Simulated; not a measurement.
# The cost of calculations on C2H7AlB2O

C2H7AlB2O (SMILES C[O][Al]1[BH]C[BH]1) has 13 atoms, and is taken here as neutral and with spin multiplicity 1. A geometry optimisation at the CAM-B3LYP/STO-3G level (41 basis functions) finished in 82 s, on 1 thread of an Arm Neoverse V2. Every run below took under five minutes.

Neighbour distances at the start include: Al–O 1.87 Å, Al–B 2.03 to 2.07 Å, C–O 1.40 Å, B–C 1.62 to 1.63 Å. Geometry optimisations, run with an electronic-structure code. Settings: STO-3G (41 functions). Each one ran with 1 thread of an Arm Neoverse V2.
- BLYP-D4: 84 s; energy −442.06161 hartree, dipole 1.86 D
- CAM-B3LYP (no search from other starts): 82 s; energy −442.03785 hartree, dipole 1.52 D

No ratio is drawn from the two times, since the runs differ in settings.

The CAM-B3LYP run was launched with `dft run input.yaml --threads 1 --pin off --max-ram 2048MiB --backend cpu --events-out ev --progress --plain --runs-dir out`.

Each time is the wall time of a single run on a shared host, where other jobs can slow it. The program was a development build of December 2026, and later builds may differ in speed. Unless noted, its times include a search for a lower state from other starts. Results belong to these settings; their convergence is not shown here.
